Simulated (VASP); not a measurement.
The cost of calculations on Ba8Hf5Zr3O24

The system is a periodic cell of composition Ba8Hf5Zr3O24. A run at the HSE06 level (40 atoms, 1×1×1 k mesh) needed 14 min in VASP, with 1 MPI rank on an AMD EPYC 7R13 (Zen 3).

Cell: 40 atoms, edges of 8.331 Å, angles of 90°, 14.46 Å³ per atom. Single points with forces, stress and fields on a grid, computed with VASP 6.6.1. Settings: plane waves to 520 eV with PAW (Ba_sv, Hf_pv, O, Zr_sv); no spin polarisation.

Method  k mesh         Gap (eV)  Pressure (GPa)  Largest force (eV/Å)  Wall time  Hardware                                               Notes
PBEsol  1×1×1 shifted  4.14      0.2             0.171                 19 min     1 MPI rank, Intel Xeon Platinum 8259CL (Cascade Lake)  symmetry off
HSE06   1×1×1          4.74      3.1             0.143                 14 min     1 MPI rank, AMD EPYC 7R13 (Zen 3)                      PRECFOCK = Fast

No ratio is drawn from the two times, since the runs differ in hardware and settings. The time of HSE06 includes a first step with PBE, which took 3.3 min.

Each step of the HSE06 run was launched with:
    mpirun -np 1 vasp_gam > vasp.out

Each time is the wall time of a single run on a shared host, where other jobs can slow it. Gaps are read on the k mesh, which can miss the band edges. The 1×1×1 mesh is coarse, and a denser one would cost more. Results belong to these settings; their convergence is not shown here.
